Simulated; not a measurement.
# NaMnCl3 at 2 levels of theory: results, times and hardware

The system is a crystal of composition NaMnCl3. A run at the r²SCAN level (5 atoms, 6×6×6 k mesh) finished in 2.3 min, on 1 thread of an Arm Neoverse V1. Every run below took under five minutes.

Cell: 5 atoms, space group P4mm, edges of 4.793, 4.793 and 6.062 Å, angles of 90°, 27.86 Å³ per atom. Single points with forces, stress and populations, run with an electronic-structure code. Settings: a 6×6×6 k mesh; spin-polarised. Each run used 1 thread of an Arm Neoverse V1.
- PBE (plane waves to 420 eV with PAW; also bands on a path, DOS, Bader charges and fields on a grid): 3.5 min; gap 1.67 eV, pressure 0.0 GPa, largest force 0.004 eV/Å, net moment 5.00 μB
- r²SCAN (plane waves to 500 eV with PAW): 2.3 min; gap 2.91 eV, pressure −0.5 GPa, largest force 0.163 eV/Å, net moment 5.00 μB

No ratio is drawn from the two times, since the runs differ in settings.

The r²SCAN run was launched with `dft run input.yaml --threads 1 --pin off --max-ram 2560MiB --backend cpu --events-out ev --progress --plain --runs-dir out`.

Each time is the wall time of a single run on a shared host, where other jobs can slow it. The times of the program are those of a development build of December 2026. With spin, its times can include a search for a lower state. Gaps are read on the k mesh, which can miss the band edges. Some runs may not have reached the lowest state. Results belong to these settings; their convergence is not shown here.
